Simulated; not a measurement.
# Timings for Mg2F2: PBE, PBE0 and more

Mg2F2 has 4 atoms, and is taken here as neutral and with spin multiplicity 3, which need not be its ground state. A run at the PBE0-D4/def2-TZVP level (126 basis functions) took 3.6 s, on 4 threads of an Intel Xeon at 2.5 GHz. Every run below took under ten seconds.

Neighbour distances: Mg–Mg 2.85 Å, Mg–F 1.89 Å. Single points, run with an electronic-structure code. Settings: def2-TZVP (126 functions); unrestricted; no search from other starts. Each run used 4 threads of an Intel Xeon at 2.5 GHz.
- PBE-D4 (started from an earlier run): 2.8 s; energy −599.64263 hartree
- r²SCAN-D4 (started from an earlier run): 4.8 s; energy −599.95307 hartree
- PBE0-D4: 3.6 s; energy −599.68008 hartree

No ratio to PBE-D4 is drawn for r²SCAN-D4 or PBE0-D4, because of different settings or a start from an earlier run.

The PBE0-D4 run was launched with `dft run in.yaml --threads 4 --pin off --events-out ev --progress --plain --max-ram 3916MiB`.

Each time is the wall time of a single run on a shared host, where other jobs can slow it. The program was a development build of December 2026, and later builds may differ in speed. Results belong to these settings; their convergence is not shown here.
